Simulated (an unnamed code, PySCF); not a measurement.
# How long does CCSD(T) take for C5H13N?

C5H13N (SMILES CCC(C)(C)N) has 19 atoms, and is taken here as neutral and with spin multiplicity 1. A run at the CCSD(T)/def2-SVP level (149 basis functions) needed 32 s in the unnamed code, on 4 threads of an Arm Neoverse V1.

Neighbour distances: C–N 1.46 Å, C–C 1.52 to 1.54 Å, N–H 1.01 Å, C–H 1.09 Å. NMR calculations, computed with PySCF 2.14.0 (with in-house routines). Settings: density fitting. Hardware for each run: 1 thread of an Arm Neoverse V2.

| Method | Basis | Mean C shielding (ppm) | Mean H shielding (ppm) | HOMO–LUMO gap (eV) | Notes |
| --- | --- | --- | --- | --- | --- |
| BP86 | STO-3G (43 functions) | 200.8 | 32.25 | 9.88 | continuum solvent, cyclohexane; also field gradients |
| PBE0 | 6-311+G(2d,p) (240 functions) | 155.9 | 31.01 | 6.99 |  |

Another geometry was used too. Neighbour distances: C–N 1.47 Å, C–C 1.53 to 1.55 Å, N–H 1.02 Å, C–H 1.10 to 1.11 Å. Single points, computed with the unnamed code. Each one ran with 4 threads of an Arm Neoverse V1.

| Method | Basis | Energy (hartree) | Correlation energy (hartree) | Wall time | Notes |
| --- | --- | --- | --- | --- | --- |
| MP2 | def2-TZVPP (368 functions) | −252.56223 | −1.10883 | 9.9 s | 6 frozen orbitals |
| CCSD(T) | def2-SVP (149 functions) | −252.19287 | −1.01490 | 32 s | 6 frozen orbitals |

No ratio is drawn from the two times, since the runs differ in settings.

Neighbour distances: C–N 1.46 Å, C–C 1.52 to 1.54 Å, N–H 1.01 Å, C–H 1.09 Å. Single point, run with the unnamed code. Settings: def2-SVP (149 functions); no search from other starts. r²SCAN-D4 took 2.0 s on 4 threads of an Arm Neoverse V1. Result: energy −252.77085 hartree.

The CCSD(T)/def2-SVP run was launched with `dft run input.yaml --threads 4 --pin off --max-ram 7830MiB --events-out events.jsonl --progress --plain --runs-dir runs`.

Each time is the wall time of a single run on a host shared with other jobs, which makes it rough. The unnamed code was a development build of December 2026, and later builds may differ in speed. Unless noted, its times include a search for a lower state from other starts. Results belong to these settings; their convergence is not shown here.
